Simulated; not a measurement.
# The cost of calculations on TaW16S36

The system is a supercell of composition TaW16S36 with a charge of −3 per cell. A run at the HSE06 level (53 atoms, 1×1×1 shifted k mesh) took 50 s, on one NVIDIA H100 GPU and 2 threads of an AMD EPYC 7R13 (Zen 3). Every run below took under a minute.

Cell: 53 atoms, edges of 9.381, 9.381 and 12.165 Å, angles of 90°, 90° and 120°, 17.49 Å³ per atom. Single points with forces, run with an electronic-structure code. Settings: a 1×1×1 shifted k mesh; no spin polarisation. Each one ran with one NVIDIA H100 GPU and 2 threads of an AMD EPYC 7R13 (Zen 3).

| Method | Basis | Gap (eV) | Largest force (eV/Å) | Wall time |
| --- | --- | --- | --- | --- |
| LDA | PAW (an earlier set), 420 eV | 0.36 | 0.447 | 14 s |
| PBEsol | PAW (an earlier set), 420 eV | 0.37 | 0.251 | 18 s |
| r²SCAN | PAW (an earlier set), 500 eV | 0.45 | 0.335 | 22 s |
| HSE06 | PAW (an earlier set), 420 eV | – | 0.575 | 50 s |

No ratio to LDA is drawn for r²SCAN or HSE06, because of different settings or a GPU on a shared host. At one k point in this cell, the results of HSE06 may be off. A busy host probably lengthened these runs.

Each time is the wall time of a single run on a host shared with other jobs, which makes it rough. Other jobs may have used the GPU too. The program was a development build of December 2026, and later builds may differ in speed. Gaps lie between the cell's highest filled and lowest empty level on the k mesh. The 1×1×1 mesh is coarse, and a denser one would cost more. The results hold for the settings shown, and need not be converged.
